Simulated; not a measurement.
Timings for InH2I: BLYP, CCSD(T) and more

InH2I (SMILES [InH2][I]) has 4 atoms, and is taken here as neutral and with spin multiplicity 3, which need not be its ground state. A run at the CCSD(T)/def2-SVP level (62 basis functions) finished in 67 s, on 1 thread of an Arm Neoverse N1.

Neighbour distances: In–I 2.67 Å, In–H 1.71 Å. Single points, computed with an electronic-structure code. Settings: def2-SVP (62 functions); unrestricted; core potential. Hardware for each run: 1 thread of an Arm Neoverse N1.

Method     Energy (hartree)  Correlation energy (hartree)  Wall time  Notes
BLYP       −488.80493        –                             23 s
SVWN5      −488.17034        –                             15 s
r²SCAN     −489.09732        –                             57 s
HF         −486.90453        –                             12 s
CAM-B3LYP  −488.87750        –                             36 s
HSE06      −488.91435        –                             40 s
PBE0       −488.91704        –                             29 s
PBE-QIDH   −488.34065        –                             42 s       8 frozen orbitals
MP2        −487.09930        −0.19477                      17 s       8 frozen orbitals
RPA@PBE    −487.25130        −0.39499                      41 s       8 frozen orbitals
CCSD(T)    −487.13698        −0.23245                      67 s       8 frozen orbitals

No ratio to BLYP is drawn for the higher levels, because of different settings or searches for a lower state. MP2 gives 84 % of the correlation energy of CCSD(T).

The CCSD(T) run was launched with:
    dft run job.yaml --threads 1 --pin off --max-ram 2610MiB --events-out events.jsonl --progress --plain --runs-dir runs

Times are wall-clock times, each measured once on a host shared with other jobs, which makes it rough. The times of the program are those of a development build of December 2026. Unless noted, its times include a search for a lower state from other starts. Results belong to these settings; their convergence is not shown here.
